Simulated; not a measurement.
# How long does r²SCAN take for AlSnSiH5ClF?

AlSnSiH5ClF (SMILES [F][AlH2-][Sn+]([SiH3])[Cl]) has 10 atoms, and is taken here as neutral and with spin multiplicity 1. A run at the r²SCAN-D4/def2-SVP level (119 basis functions) took 1.8 s, on 2 threads of an Intel Xeon 6975P-C (Granite Rapids). Every run below took under ten seconds.

Neighbour distances include: Sn–Cl 2.35 Å, Sn–Si 2.64 Å, Al–Sn 2.83 Å, Al–F 1.65 Å. Single points, computed with an electronic-structure code. Each one ran with 2 threads of an Intel Xeon 6975P-C (Granite Rapids).
- r²SCAN-D4 (def2-SVP, 119 functions; no search from other starts; core potential): 1.8 s; energy −1308.92768 hartree, HOMO–LUMO gap 2.26 eV
- HF (STO-3G, 64 functions): 0.56 s; energy −7043.53081 hartree

No cost ratio is given, since the runs differ in settings.

The r²SCAN-D4/def2-SVP run was launched with `dft run input.yaml --threads 2 --pin off --max-ram 4350MiB --events-out events.jsonl --progress --plain --runs-dir runs`.

Each time is the wall time of a single run on a shared host, where other jobs can slow it. The times of the program are those of a development build of December 2026. Unless noted, its times include a search for a lower state from other starts. Results belong to these settings; their convergence is not shown here.
